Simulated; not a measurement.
# Timings for B10Bi: PBE, RPA@PBE and more

B10Bi has 11 atoms, and is taken here with a charge of −1 and with spin multiplicity 1. A run at the RPA@PBE/def2-SVPD level (232 basis functions) needed 20 s, on 4 threads of an Arm Neoverse V1, building on an earlier run.

Neighbour distances: B–Bi 2.23 to 2.34 Å, B–B 1.54 to 1.95 Å. Single points, run with an electronic-structure code. Settings: no search from other starts; core potential; started from an earlier run. Hardware for each run: 4 threads of an Arm Neoverse V1.

| Method | Basis | Energy (hartree) | Correlation energy (hartree) | HOMO–LUMO gap (eV) | Wall time | Notes |
| --- | --- | --- | --- | --- | --- | --- |
| LDA | def2-TZVPD (426 functions) | −460.08612 | – | 0.69 | 9.0 s |  |
| PBE-D4 | def2-TZVPD (426 functions) | −462.74111 | – | 0.73 | 14 s | also forces |
| B97M-V | def2-TZVPD (426 functions) | −463.21155 | – | 0.95 | 42 s |  |
| r²SCAN-D4 | def2-TZVPD (426 functions) | −463.01932 | – | 0.90 | 19 s |  |
| PBE0-D4 | def2-TZVPD (426 functions) | −462.73535 | – | 2.09 | 31 s |  |
| r²SCANh-D4 | def2-TZVPD (426 functions) | −462.98260 | – | 1.41 | 34 s |  |
| MP2 | def2-SVPD (232 functions) | −460.94271 | −1.01961 | – | 12 s | 14 frozen orbitals |
| RPA@PBE | def2-SVPD (232 functions) | −461.42648 | −1.58392 | – | 20 s | 14 frozen orbitals |

No ratio to PBE-D4/def2-TZVPD is drawn for the higher levels, since the runs differ in settings.

The RPA@PBE/def2-SVPD run was launched with `dft run in.yaml --threads 4 --pin off --events-out ev --progress --plain --max-ram 4787MiB`.

Each time is the wall time of a single run on a host shared with other jobs, which makes it rough. The times of the program are those of a development build of December 2026. Results belong to these settings; their convergence is not shown here.
